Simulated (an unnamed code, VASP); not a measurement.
How long does HSE06 take for BiS?

The system is a crystal of composition BiS. A run at the HSE06 level (2 atoms, 3×3×3 k mesh) needed 67 s in VASP, with 1 MPI rank on an AMD EPYC (Zen 5).

Starting cell: 2 atoms, space group Fm-3m, edges of 3.522 Å, angles of 60°, 15.45 Å³ per atom. Relaxation of cell and atoms, computed with the unnamed code. Settings: plane waves to 500 eV with PAW; an 8×8×8 k mesh; no spin polarisation; r²SCAN. Result: relaxed volume 25.92 Å³/atom, no gap.

Another cell: 2 atoms, space group Fm-3m, edges of 4.186 Å, angles of 60°, 25.93 Å³ per atom. Single point, computed with VASP 6.6.1. Settings: plane waves to 400 eV with PAW (Bi_d, S); a 3×3×3 k mesh; no spin polarisation. HSE06 took 67 s with 1 MPI rank on an AMD EPYC (Zen 5). Result: no gap, pressure −1.3 GPa.

The time of HSE06 includes a first step with PBE, which took 3.8 s.

Each step of the HSE06 run was launched with:
    mpirun -np 1 vasp_std > vasp.out

Times are wall-clock times, each measured once on a host shared with other jobs, which makes it rough. The unnamed code was a development build of December 2026. The 3×3×3 mesh is coarse, and a denser one would cost more. The results hold for the settings shown, and need not be converged.
